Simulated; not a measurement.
# Timings for C5H12B2: HF and r²SCAN

C5H12B2 (SMILES BC=C(BC)CC) has 19 atoms, and is taken here as neutral and with spin multiplicity 1. A run at the r²SCAN-D4/def2-SVP level (158 basis functions) took 2.3 s, on 4 threads of an Arm Neoverse V1. Every run below took under ten seconds.

Neighbour distances: C–C 1.36 to 1.53 Å, B–C 1.54 to 1.57 Å, C–H 1.09 Å, B–H 1.17 Å. Single points, computed with an electronic-structure code. Each one ran with 4 threads of an Arm Neoverse V1.
- r²SCAN-D4 (def2-SVP, 158 functions; no search from other starts): 2.3 s; energy −247.05692 hartree
- HF (STO-3G, 47 functions): 0.22 s; energy −242.72708 hartree

No ratio is drawn from the two times, since the runs differ in settings.

The r²SCAN-D4/def2-SVP run was launched with `dft run input.yaml --threads 4 --pin off --max-ram 7830MiB --events-out events.jsonl --progress --plain --runs-dir runs`.

Times are wall-clock times, each measured once on a host shared with other jobs, which makes it rough. The times of the program are those of a development build of December 2026. Unless noted, its times include a search for a lower state from other starts. Results belong to these settings; their convergence is not shown here.
